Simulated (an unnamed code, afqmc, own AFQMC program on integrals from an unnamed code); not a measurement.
SiN at 17 levels of theory: results, times and hardware

SiN has 2 atoms, and is taken here as neutral and with spin multiplicity 4, which need not be its ground state. A run at the CCSDT(Q)/cc-pVTZ level (64 basis functions) needed 65 s in the unnamed code, on 1 thread of an Arm Neoverse V2.

Neighbour distances: Si–N 1.89 Å. The geometry need not be a minimum. Single points, run with the unnamed code.

Method         Basis                        Energy (hartree)  Correlation energy (hartree)  Wall time  Hardware                                            Notes
LDA            cc-pVTZ (64 functions)       −342.43116        –                             3.4 s      1 thread, Arm Neoverse V2                           unrestricted
PBE            cc-pVTZ (64 functions)       −343.84051        –                             4.6 s      1 thread, Arm Neoverse V2                           unrestricted
r²SCAN         cc-pVTZ (64 functions)       −343.99590        –                             17 s       1 thread, Arm Neoverse V2                           unrestricted
HF             cc-pVTZ (64 functions)       −343.27132        –                             2.0 s      1 thread, Arm Neoverse V2                           unrestricted
B3LYP          cc-pVTZ (64 functions)       −344.07460        –                             3.6 s      1 thread, Arm Neoverse V2                           unrestricted
PBE0           cc-pVTZ (64 functions)       −343.86979        –                             4.5 s      1 thread, Arm Neoverse V2                           unrestricted
ωB97M-V        cc-pVTZ (64 functions)       −344.02090        –                             14 s       1 thread, Arm Neoverse V2                           unrestricted
B2PLYP         cc-pVTZ (64 functions)       −343.89518        –                             4.1 s      1 thread, Arm Neoverse V2                           6 frozen orbitals; unrestricted
RPA@PBE        cc-pVTZ (64 functions)       −343.64349        −0.39463                      8.0 s      1 thread, Arm Neoverse V2                           6 frozen orbitals; unrestricted
MRCISD+Q(7,5)  6-31G (22 functions)         −343.29617        –                             1.2 s      1 thread, Arm Neoverse V2                           restricted open-shell
CCSD(T)        cc-pVTZ (64 functions)       −343.50589        −0.23455                      8.5 s      1 thread, Arm Neoverse V2                           6 frozen orbitals; unrestricted
CCSD(T)        def2-QZVPPD (139 functions)  −343.52878        −0.24868                      12 s       1 × NVIDIA H100 + 1 thread, AMD EPYC 7R13 (Zen 3)   6 frozen orbitals; unrestricted
CCSDT          cc-pVDZ (32 functions)       −343.43374        −0.18910                      19 s       1 thread, Arm Neoverse V2                           6 frozen orbitals; unrestricted; also forces
CCSDT(Q)       cc-pVTZ (64 functions)       −343.50780        −0.23646                      65 s       1 thread, Arm Neoverse V2                           6 frozen orbitals; unrestricted
CCSDTQ         cc-pVDZ (32 functions)       −343.43411        −0.18947                      28 s       1 × NVIDIA H100 + 2 threads, AMD EPYC 7R13 (Zen 3)  6 frozen orbitals; unrestricted
full CI        6-31G (22 functions)         −343.30533        –                             18 s       1 thread, Arm Neoverse V2                           6 frozen orbitals; restricted open-shell

No ratio to PBE/cc-pVTZ is drawn for the higher levels, because of different hardware or settings or searches for a lower state. CCSDT(Q)/cc-pVTZ lies 1.91 millihartree below CCSD(T)/cc-pVTZ. A busy host probably lengthened the run of CCSDTQ/cc-pVDZ.

The geometry is the same as above. Single point, run with afqmc (an in-house AFQMC program). Settings: aug-cc-pVDZ (50 functions); unrestricted; 9 correlated electrons; integrals made beforehand; AFQMC/HF (phaseless, with the HF trial state; statistical error 0.61 millihartree) on one NVIDIA H100 GPU and 2 threads of an AMD EPYC 7R13 (Zen 3). Result: energy −343.45083 hartree.

Another geometry was used too. Neighbour distances: Si–N 1.56 Å. Single points, computed with the unnamed code. Settings: unrestricted. Each one ran with 1 thread of an Arm Neoverse V1.

Method  Basis                   Energy (hartree)  Correlation energy (hartree)  Wall time  Notes
PBE     cc-pVTZ (64 functions)  −343.81843        –                             5.5 s
MP2     6-31G (22 functions)    −343.19593        −0.08246                      0.69 s     6 frozen orbitals

No cost ratio is given, since the runs differ in settings.

The CCSDT(Q)/cc-pVTZ run was launched with:
    dft run in.yaml --threads 1 --pin off --events-out ev --progress --plain --max-ram 2393MiB

Times are wall-clock times, each measured once on a host shared with other jobs, which makes it rough. Other jobs may have used the GPU too. The times of the unnamed code are those of a development build of December 2026. Unless noted, its times include a search for a lower state from other starts. Results belong to these settings; their convergence is not shown here.
